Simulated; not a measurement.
# What HF and r²SCAN cost for C4H11AlS

C4H11AlS (SMILES CC1C[S+]([AlH3-])C1) has 17 atoms, and is taken here as neutral and with spin multiplicity 1. A run at the r²SCAN-D4/def2-SVP level (147 basis functions) finished in 2.1 s, on 4 threads of an Arm Neoverse V2. Every run below took under ten seconds.

Neighbour distances include: Al–S 2.45 Å, C–S 1.82 Å, C–C 1.52 to 1.53 Å, Al–H 1.57 to 1.58 Å. Single points, run with an electronic-structure code. Each one ran with 4 threads of an Arm Neoverse V2.

| Method | Basis | Energy (hartree) | Wall time | Notes |
| --- | --- | --- | --- | --- |
| r²SCAN-D4 | def2-SVP (147 functions) | −799.15711 | 2.1 s | no search from other starts |
| HF | STO-3G (49 functions) | −788.20485 | 0.18 s |  |

No ratio is drawn from the two times, since the runs differ in settings.

The r²SCAN-D4/def2-SVP run was launched with `dft run input.yaml --threads 4 --pin off --max-ram 7830MiB --events-out events.jsonl --progress --plain --runs-dir runs`.

Each time is the wall time of a single run on a host shared with other jobs, which makes it rough. The times of the program are those of a development build of December 2026. Unless noted, its times include a search for a lower state from other starts. Results belong to these settings; their convergence is not shown here.
